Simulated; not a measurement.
CH8NSi at 6 levels of theory: results, times and hardware

CH8NSi has 11 atoms, and is taken here with a charge of +1 and with spin multiplicity 1. A run at the CCSD(T)/def2-TZVPP level (216 basis functions) finished in 64 s, on 2 threads of an Arm Neoverse V2. Every run below took under five minutes.

Neighbour distances include: Si–C 1.71 Å, C–N 1.47 Å, Si–H 1.47 Å, N–H 1.02 Å. No bond of normal length joins CH6NSi and H2, which come within 2.85 Å. Single points, computed with an electronic-structure code. Settings: def2-TZVPP (216 functions). Each one ran with 2 threads of an Arm Neoverse V2.

Method     Energy (hartree)  Correlation energy (hartree)  HOMO–LUMO gap (eV)  Wall time  Notes
PBE-D4     −386.58864        –                             –                   1.9 s
r²SCAN-D4  −386.77840        –                             –                   3.9 s
B3LYP-D4   −386.90719        –                             –                   2.6 s
PBE0-D4    −386.62782        –                             5.84                2.7 s
ωB97M-V    −386.78008        –                             –                   8.5 s
CCSD(T)    −386.22197        −0.59361                      –                   64 s       7 frozen orbitals

With matching settings and hardware, r²SCAN-D4 took about 2.0 times as long as PBE-D4, ωB97M-V about 4.5 times and CCSD(T) about 34 times.

The CCSD(T) run was launched with:
    dft run in.yaml --threads 2 --pin off --events-out ev --progress --plain --max-ram 4352MiB

Times are wall-clock times, each measured once on a host shared with other jobs, which makes it rough. The program was a development build of December 2026, and later builds may differ in speed. Unless noted, its times include a search for a lower state from other starts. Results belong to these settings; their convergence is not shown here.
